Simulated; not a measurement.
# The cost of calculations on Cs3LiH4

The system is a crystal of composition Cs3LiH4. A relaxation of cell and atoms at the r²SCAN+rVV10 level (8 atoms, 6×6×6 k mesh) finished in 2.1 min, on 4 threads of an Arm Neoverse V2. Every run below took under five minutes.

Starting cell: 8 atoms, space group R3m, edges of 14.964 Å, angles of 17.2°, 31.85 Å³ per atom. Relaxation of cell and atoms, run with an electronic-structure code. Settings: plane waves to 500 eV with PAW; a 6×6×6 k mesh; no spin polarisation. r²SCAN+rVV10 took 2.1 min on 4 threads of an Arm Neoverse V2. Result: relaxed volume 32.18 Å³/atom, gap 3.03 eV.

Starting cell: 8 atoms, space group P1, edges of 14.874, 14.853 and 14.888 Å, angles of 17.3°, 17° and 17.4°, 31.42 Å³ per atom. Relaxation of cell and atoms, run with an electronic-structure code. Settings: plane waves to 420 eV with PAW; a 4×4×4 k mesh; no spin polarisation. PBEsol took 2.4 min on 4 threads of an Arm Neoverse V2. Result: relaxed volume 25.93 Å³/atom, gap 1.94 eV.

The r²SCAN+rVV10 run was launched with `dft run input.yaml --threads 4 --pin off --max-ram 4608MiB --backend cpu --events-out ev --progress --plain --runs-dir out`.

Times are wall-clock times, each measured once on a host shared with other jobs, which makes it rough. The program was a development build of December 2026, and later builds may differ in speed. Gaps are read on the k mesh, which can miss the band edges. The results hold for the settings shown, and need not be converged.
